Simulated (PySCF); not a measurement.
# What ωB97X-D and PBE0 cost for C6H12F2O

C6H12F2O (SMILES CC(CF)OC(C)(C)F) has 21 atoms, and is taken here as neutral and with spin multiplicity 1. An NMR calculation at the PBE0/pcSseg-1 level (213 basis functions) finished in 68 s in PySCF, on 1 thread of an Arm Neoverse N1. Every run below took under five minutes.

Neighbour distances: C–F 1.37 to 1.39 Å, C–O 1.38 to 1.42 Å, C–C 1.51 to 1.52 Å, C–H 1.10 Å. NMR calculations, computed with PySCF 2.14.0 (with in-house routines). Settings: pcSseg-1 (213 functions); density fitting. Each one ran with 1 thread of an Arm Neoverse N1.
- PBE0 (continuum solvent, tetrahydrofuran): 68 s; mean C shielding 128.0 ppm, mean H shielding 29.17 ppm, HOMO–LUMO gap 9.57 eV
- ωB97X-D: 83 s; mean C shielding 127.8 ppm, mean H shielding 29.37 ppm, HOMO–LUMO gap 13.11 eV

No ratio is drawn from the two times, since the runs differ in settings.

Each time is the wall time of a single run on a shared host, where other jobs can slow it. The results hold for the settings shown, and need not be converged.
